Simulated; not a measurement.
# The cost of calculations on CH6BNSe

CH6BNSe (SMILES C[NH2+][BH-]=[Se]) has 10 atoms, and is taken here as neutral and with spin multiplicity 1. A run at the r²SCAN-D4/def2-SVP level (104 basis functions) finished in 1.7 s, on 2 threads of an Arm Neoverse V1.

Neighbour distances include: B–Se 1.80 Å, C–N 1.47 Å, B–N 1.61 Å, N–H 1.02 Å. Single points, run with an electronic-structure code. Each one ran with 2 threads of an Arm Neoverse V1.
- r²SCAN-D4 (def2-SVP, 104 functions; no search from other starts): 1.7 s; energy −2522.42977 hartree
- HF (STO-3G, 39 functions): 0.20 s; energy −2492.56398 hartree

No ratio is drawn from the two times, since the runs differ in settings.

The r²SCAN-D4/def2-SVP run was launched with `dft run input.yaml --threads 2 --pin off --max-ram 4350MiB --events-out events.jsonl --progress --plain --runs-dir runs`.

Times are wall-clock times, each measured once on a shared host, where other jobs can slow it. The times of the program are those of a development build of December 2026. Unless noted, its times include a search for a lower state from other starts. Results belong to these settings; their convergence is not shown here.
